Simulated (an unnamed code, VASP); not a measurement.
# The cost of calculations on Ca8F15

The system is a supercell of composition Ca8F15 with a charge of +1 per cell. A run at the HSE06 level (23 atoms, 1×1×1 shifted k mesh) took 15 s in the unnamed code, on 8 threads of an Arm Neoverse V1.

Cell: 23 atoms, edges of 7.795 Å, angles of 60°, 14.56 Å³ per atom. Single points with forces, computed with the unnamed code. Settings: no spin polarisation. Each run used 8 threads of an Arm Neoverse V1.
- LDA (plane waves to 420 eV with PAW (an earlier set); 1×1×1 shifted mesh): 1.9 s; gap 6.55 eV, largest force 0.156 eV/Å
- PBE (plane waves to 420 eV with PAW (an earlier set); 2×2×2 shifted mesh): 5.2 s; gap 6.88 eV, largest force 0.027 eV/Å
- r²SCAN (plane waves to 500 eV with PAW (an earlier set); 1×1×1 shifted mesh): 3.2 s; gap 7.45 eV, largest force 0.069 eV/Å
- HSE06 (plane waves to 420 eV with PAW (an earlier set); 1×1×1 shifted mesh): 15 s; gap 8.90 eV, largest force 0.057 eV/Å

With matching settings and hardware, HSE06 took about 7.8 times as long as LDA. No ratio to LDA is drawn for r²SCAN, since the runs differ in settings. The gap is 2.35 eV wider with HSE06 than with LDA.

Another structure of this composition: 23 atoms, edges of 7.793 Å, angles of 60°, 14.55 Å³ per atom. Single points with forces and stress, run with VASP 6.6.1. Settings: plane waves to 520 eV with PAW (Ca_sv, F); no spin polarisation.
- PBE (1×1×1 shifted mesh): largest force 0.044 eV/Å
- HSE06 (1×1×1 mesh; PRECFOCK = Fast; also fields on a grid): largest force 0.048 eV/Å

The HSE06 (unnamed code) run was launched with `dft run input.yaml --threads 8 --pin off --max-ram 18841MiB --backend cpu --events-out ev --progress --plain --runs-dir out`.

Times are wall-clock times, each measured once on a host shared with other jobs, which makes it rough. The unnamed code was a development build of December 2026, and later builds may differ in speed. Gaps lie between the cell's highest filled and lowest empty level on the k mesh. The 1×1×1 mesh is coarse, and a denser one would cost more. The results hold for the settings shown, and need not be converged.
